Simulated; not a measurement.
Timings for AlNH4TeO: PBE and r²SCAN

AlNH4TeO (SMILES [NH2][Al]([OH])[TeH]) has 8 atoms, and is taken here as neutral and with spin multiplicity 1. A geometry optimisation at the r²SCAN-D4/def2-SVP level (92 basis functions) needed 71 s, on 1 thread of an Arm Neoverse V1. Every run below took under five minutes.

Neighbour distances at the start include: Al–Te 2.54 Å, Al–O 1.72 Å, Al–N 1.78 Å, Te–H 1.68 Å. Geometry optimisations, run with an electronic-structure code. Settings: def2-SVP (92 functions); core potential. Each run used 1 thread of an Arm Neoverse V1.

Method     Energy (hartree)  Dipole (D)  Wall time
PBE-D4     −642.48408        3.15        53 s
r²SCAN-D4  −642.78815        3.29        71 s

No ratio is drawn from the two times, because of possibly different numbers of steps.

The r²SCAN-D4 run was launched with:
    dft run input.yaml --threads 1 --pin off --max-ram 2560MiB --backend cpu --events-out ev --progress --plain --runs-dir out

Each time is the wall time of a single run on a shared host, where other jobs can slow it. The times of the program are those of a development build of December 2026. Unless noted, its times include a search for a lower state from other starts. The results hold for the settings shown, and need not be converged.
